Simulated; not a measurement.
# Timings for C4H4ClNS2: r²SCAN, CCSD(T) and more

C4H4ClNS2 (SMILES CSc1nc(Cl)cs1) has 12 atoms, and is taken here as neutral and with spin multiplicity 1. A run at the CCSD(T)/def2-SVP level (144 basis functions) finished in 26 s, on 4 threads of an Arm Neoverse V2. Every run below took under a minute.

Neighbour distances include: C–Cl 1.73 Å, C–S 1.73 to 1.81 Å, C–N 1.31 to 1.36 Å, C–C 1.37 Å. Single points, run with an electronic-structure code. Each one ran with 4 threads of an Arm Neoverse V2.
- MP2 (def2-TZVPP, 337 functions; 20 frozen orbitals): 11 s; energy −1464.27851 hartree, correlation energy −1.38125 hartree
- CCSD(T) (def2-SVP, 144 functions; 20 frozen orbitals): 26 s; energy −1463.40963 hartree, correlation energy −1.19022 hartree

No ratio is drawn from the two times, since the runs differ in settings.

Another geometry was used too. Neighbour distances include: C–Cl 1.70 Å, C–S 1.73 to 1.81 Å, C–N 1.29 to 1.35 Å, C–C 1.36 Å. Single point, computed with an electronic-structure code. Settings: def2-SVP (144 functions); no search from other starts. r²SCAN-D4 took 2.0 s on 4 threads of an Arm Neoverse V2. Result: energy −1465.41393 hartree.

The CCSD(T)/def2-SVP run was launched with `dft run input.yaml --threads 4 --pin off --max-ram 7830MiB --events-out events.jsonl --progress --plain --runs-dir runs`.

Each time is the wall time of a single run on a host shared with other jobs, which makes it rough. The program was a development build of December 2026, and later builds may differ in speed. Unless noted, its times include a search for a lower state from other starts. The results hold for the settings shown, and need not be converged.
